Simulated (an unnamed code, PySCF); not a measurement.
Timings for C5H6ClNO: r²SCAN and more

C5H6ClNO (SMILES N#CC1COCC1Cl) has 14 atoms, and is taken here as neutral and with spin multiplicity 1. An NMR calculation at the PBE0/pcSseg-1 level (173 basis functions) finished in PySCF, on 1 thread of an Arm Neoverse V1.

Neighbour distances include: C–Cl 1.78 Å, C–O 1.40 Å, C–N 1.14 Å, C–C 1.44 to 1.55 Å. Single points, run with the unnamed code. Hardware for each run: 4 threads of an Arm Neoverse V1.

Method     Basis                     Energy (hartree)  Wall time  Notes
r²SCAN-D4  def2-SVP (146 functions)  −783.68341        2.0 s      no search from other starts
HF         STO-3G (50 functions)     −772.68555        0.22 s

No cost ratio is given, since the runs differ in settings.

Neighbour distances include: C–Cl 1.78 Å, C–O 1.40 Å, C–N 1.14 Å, C–C 1.44 to 1.55 Å. NMR calculation with field gradients and fields on a grid, computed with PySCF 2.14.0 (with in-house routines). Settings: pcSseg-1 (173 functions); density fitting; PBE0. Result: mean C shielding 108.5 ppm, mean H shielding 27.66 ppm, HOMO–LUMO gap 8.06 eV.

The r²SCAN-D4/def2-SVP run was launched with:
    dft run input.yaml --threads 4 --pin off --max-ram 7830MiB --events-out events.jsonl --progress --plain --runs-dir runs

Each time is the wall time of a single run on a host shared with other jobs, which makes it rough. The times of the unnamed code are those of a development build of December 2026. Unless noted, its times include a search for a lower state from other starts. The results hold for the settings shown, and need not be converged.
